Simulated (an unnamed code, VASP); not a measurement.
# What r²SCAN cost for Zr3Mo4S14

The system is an interface cell of composition Zr3Mo4S14. A run at the r²SCAN+rVV10 level (21 atoms, 6×6×1 k mesh) took 3.3 h in VASP, with 1 MPI rank on an Intel Xeon.

Cell: 21 atoms, edges of 6.358, 6.358 and 24.220 Å, angles of 90°, 90° and 120°. Single point with forces, stress and fields on a grid, computed with VASP 6.6.1. Settings: plane waves to 440 eV with PAW (Mo_sv, S, Zr_sv); a 6×6×1 k mesh; no spin polarisation. r²SCAN+rVV10 took 3.3 h with 1 MPI rank on an Intel Xeon. Result: gap 0.79 eV, largest force 0.015 eV/Å.

The time of r²SCAN+rVV10 includes a first step with PBE, which took 64 min.

Another structure of this composition: 21 atoms, edges of 6.260, 6.260 and 24.220 Å, angles of 90°, 90° and 120°. Single point with forces and fields on a grid, run with the unnamed code. Settings: plane waves to 420 eV with fully relativistic PAW; a 6×6×1 k mesh; noncollinear spin; PBEsol+SOC. Result: gap 0.60 eV, largest force 0.056 eV/Å.

Each step of the r²SCAN+rVV10 run was launched with `mpirun -np 1 vasp_std > vasp.out`.

Times are wall-clock times, each measured once on a host shared with other jobs, which makes it rough. The unnamed code was a development build of December 2026. Gaps lie between the cell's highest filled and lowest empty level on the k mesh. The results hold for the settings shown, and need not be converged.
